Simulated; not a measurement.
# C3H3LiSi: results and run times by method

C3H3LiSi (SMILES [Li][SiH]=C=C=C) has 8 atoms, and is taken here as neutral and with spin multiplicity 1. A run at the r²SCAN-D4/def2-SVP level (84 basis functions) took 1.1 s, on 2 threads of an Arm Neoverse V2. Every run below took under ten seconds.

Neighbour distances include: Si–C 1.77 Å, Li–Si 2.44 Å, C–C 1.25 to 1.32 Å, Si–H 1.49 Å. Single points, computed with an electronic-structure code. Each one ran with 2 threads of an Arm Neoverse V2.

| Method | Basis | Energy (hartree) | Wall time | Notes |
| --- | --- | --- | --- | --- |
| r²SCAN-D4 | def2-SVP (84 functions) | −412.74441 | 1.1 s | no search from other starts |
| HF | STO-3G (32 functions) | −406.71385 | 0.10 s |  |

No ratio is drawn from the two times, since the runs differ in settings.

The r²SCAN-D4/def2-SVP run was launched with `dft run input.yaml --threads 2 --pin off --max-ram 4350MiB --events-out events.jsonl --progress --plain --runs-dir runs`.

Times are wall-clock times, each measured once on a host shared with other jobs, which makes it rough. The times of the program are those of a development build of December 2026. Unless noted, its times include a search for a lower state from other starts. Results belong to these settings; their convergence is not shown here.
